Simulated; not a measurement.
# Ti4Fe2O at 2 levels of theory: results, times and hardware

The system is a periodic cell of composition Ti4Fe2O. A run at the r²SCAN level (28 atoms, 5×5×5 k mesh) needed 3.1 min, on 4 threads of an Arm Neoverse V1. Every run below took under five minutes.

Starting cell: 28 atoms, space group Fd-3m, edges of 7.978 Å, angles of 60°, 12.82 Å³ per atom. Relaxation of the atoms, run with an electronic-structure code. Further output: populations and field gradients. Settings: plane waves to 420 eV with PAW; a 5×5×5 k mesh; spin-polarised. PBE took 4.3 min on 4 threads of an Arm Neoverse V1. Result: no gap.

Cell: 28 atoms, space group Fd-3m, edges of 7.978 Å, angles of 60°, 12.82 Å³ per atom. Single point with forces, stress, populations, fields on a grid and field gradients, computed with an electronic-structure code. Settings: plane waves to 500 eV with PAW; a 5×5×5 k mesh; spin-polarised. r²SCAN took 3.1 min on 4 threads of an Arm Neoverse V1. Result: no gap, pressure 1.4 GPa, net moment 5.84 μB.

The r²SCAN run was launched with `dft run input.yaml --threads 4 --pin off --max-ram 8192MiB --backend cpu --events-out ev --progress --plain --runs-dir out`.

Each time is the wall time of a single run on a shared host, where other jobs can slow it. The times of the program are those of a development build of December 2026. With spin, its times can include a search for a lower state. Some runs may not have reached the lowest state. Results belong to these settings; their convergence is not shown here.
